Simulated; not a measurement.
# Timings for SnH2I2: PBE0, CCSD(T) and more

SnH2I2 (SMILES [I][SnH2][I]) has 5 atoms, and is taken here as neutral and with spin multiplicity 3, which need not be its ground state. A run at the CCSD(T)/def2-SVP level (88 basis functions) finished in 45 s, on 2 threads of an Arm Neoverse V1. Every run below took under five minutes.

Neighbour distances: Sn–I 2.73 to 3.14 Å, Sn–H 1.74 to 1.84 Å. Single points, computed with an electronic-structure code. Settings: unrestricted; core potential. Hardware for each run: 2 threads of an Arm Neoverse V1.
- MP2 (def2-TZVPP, 178 functions; 12 frozen orbitals): 14 s; energy −809.12903 hartree, correlation energy −1.29677 hartree
- CCSD(T) (def2-SVP, 88 functions; 12 frozen orbitals): 45 s; energy −808.17759 hartree, correlation energy −0.37488 hartree

No cost ratio is given, since the runs differ in settings.

Another geometry was used too. Neighbour distances: Sn–I 2.69 Å, Sn–H 1.71 Å. Single point, run with an electronic-structure code. Settings: def2-TZVPD (192 functions); unrestricted; core potential. PBE0 took 84 s on 2 threads of an Arm Neoverse V1. Result: energy −810.88558 hartree.

The CCSD(T)/def2-SVP run was launched with `dft run input.yaml --threads 2 --pin off --max-ram 5220MiB --events-out events.jsonl --progress --plain --runs-dir runs`.

Each time is the wall time of a single run on a host shared with other jobs, which makes it rough. The program was a development build of December 2026, and later builds may differ in speed. Unless noted, its times include a search for a lower state from other starts. Results belong to these settings; their convergence is not shown here.
